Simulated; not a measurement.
ZrTiS2 at 2 levels of theory: results, times and hardware

The system is a crystal of composition ZrTiS2. A relaxation of cell and atoms at the r²SCAN level (12 atoms, 8×8×6 k mesh) took 14 min, on 2 threads of an AMD EPYC 7R43 (Zen 3).

Starting cell: 12 atoms, space group C2/m, edges of 6.236 Å, angles of 80.4°, 70.5° and 60°, 16.50 Å³ per atom. Relaxation of cell and atoms, computed with an electronic-structure code. Settings: plane waves to 500 eV with PAW; an 8×8×6 k mesh; no spin polarisation. r²SCAN took 14 min on 2 threads of an AMD EPYC 7R43 (Zen 3). Result: relaxed volume 16.62 Å³/atom, no gap.

Starting cell: 12 atoms, space group C2, edges of 6.163 Å, angles of 80.4°, 70.5° and 60°, 15.93 Å³ per atom. Relaxation of cell and atoms, computed with an electronic-structure code. Settings: plane waves to 420 eV with PAW; an 8×8×6 k mesh; no spin polarisation. PBEsol took 11 min on 2 threads of an Arm Neoverse V2. Result: relaxed volume 16.18 Å³/atom, no gap.

The r²SCAN run was launched with:
    dft run input.yaml --threads 2 --pin off --max-ram 5120MiB --backend cpu --events-out ev --progress --plain --runs-dir out

Each time is the wall time of a single run on a host shared with other jobs, which makes it rough. The times of the program are those of a development build of December 2026. The results hold for the settings shown, and need not be converged.
